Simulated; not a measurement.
What PBE and CCSDT(Q) cost for CHAlN

CHAlN has 4 atoms, and is taken here as neutral and with spin multiplicity 6, which need not be its ground state. A run at the CCSDT(Q)/cc-pVTZ level (108 basis functions) finished in 2.1 min, on one NVIDIA H100 GPU and 2 threads of an AMD EPYC 7R13 (Zen 3).

Neighbour distances: Al–N 1.82 Å, C–N 1.19 Å, Al–H 1.59 Å. Single points, computed with an electronic-structure code.

Method           Basis                       Energy (hartree)  Correlation energy (hartree)  Dipole (D)  Wall time  Hardware                                            Notes
PBE              cc-pVTZ (108 functions)     −335.24956        –                             –           19 s       1 × NVIDIA H100 + 2 threads, AMD EPYC 7R13 (Zen 3)  unrestricted
r²SCAN           cc-pVTZ (108 functions)     −335.43630        –                             0.90        13 s       1 × NVIDIA H100 + 2 threads, AMD EPYC 7R13 (Zen 3)  unrestricted; also forces
HF               cc-pVTZ (108 functions)     −334.53451        –                             –           5.5 s      1 thread, AMD EPYC 7R13 (Zen 3)                     unrestricted
B3LYP            cc-pVTZ (108 functions)     −335.51263        –                             –           11 s       1 × NVIDIA H100 + 2 threads, AMD EPYC 7R13 (Zen 3)  unrestricted
BHLYP            cc-pVTZ (108 functions)     −335.44671        –                             –           10 s       1 × NVIDIA H100 + 2 threads, AMD EPYC 7R13 (Zen 3)  unrestricted
ωB97M-V          cc-pVTZ (108 functions)     −335.42973        –                             0.68        16 s       1 × NVIDIA H100 + 2 threads, AMD EPYC 7R13 (Zen 3)  unrestricted; also forces
B2PLYP           cc-pVTZ (108 functions)     −335.29396        –                             –           11 s       1 × NVIDIA H100 + 2 threads, AMD EPYC 7R13 (Zen 3)  7 frozen orbitals; unrestricted
RPA@PBE          cc-pVTZ (108 functions)     −335.05829        −0.60949                      –           13 s       1 × NVIDIA H100 + 2 threads, AMD EPYC 7R13 (Zen 3)  7 frozen orbitals; unrestricted
MRCISD+Q(13,11)  cc-pVDZ (51 functions)      −334.75526        –                             –           41 s       1 thread, Arm Neoverse V1                           frozen core; restricted open-shell
CCSD(T)          cc-pVTZ (108 functions)     −334.85974        −0.32522                      –           29 s       1 × NVIDIA H100 + 2 threads, AMD EPYC 7R13 (Zen 3)  7 frozen orbitals; unrestricted; also forces
CCSD(T)          def2-QZVPP (214 functions)  −334.89246        −0.34487                      –           17 min     4 threads, Arm Neoverse V1                          7 frozen orbitals; unrestricted
CCSDT(Q)         cc-pVTZ (108 functions)     −334.86461        −0.33009                      –           2.1 min    1 × NVIDIA H100 + 2 threads, AMD EPYC 7R13 (Zen 3)  7 frozen orbitals; unrestricted

No ratio to PBE/cc-pVTZ is drawn for the higher levels, because of different hardware or settings or searches for a lower state. CCSDT(Q)/cc-pVTZ lies 4.87 millihartree below CCSD(T)/cc-pVTZ. The T1 diagnostic reaches 0.052, so coupled cluster is less dependable here than usual.

The CCSDT(Q)/cc-pVTZ run was launched with:
    dft run in.yaml --threads 2 --pin off --events-out ev --progress --plain --max-ram 24576MiB --backend cuda --devices 0, --max-vram 18GiB

Each time is the wall time of a single run on a host shared with other jobs, which makes it rough. Other jobs may have used the GPU too. The program was a development build of December 2026, and later builds may differ in speed. Unless noted, its times include a search for a lower state from other starts. Results belong to these settings; their convergence is not shown here.
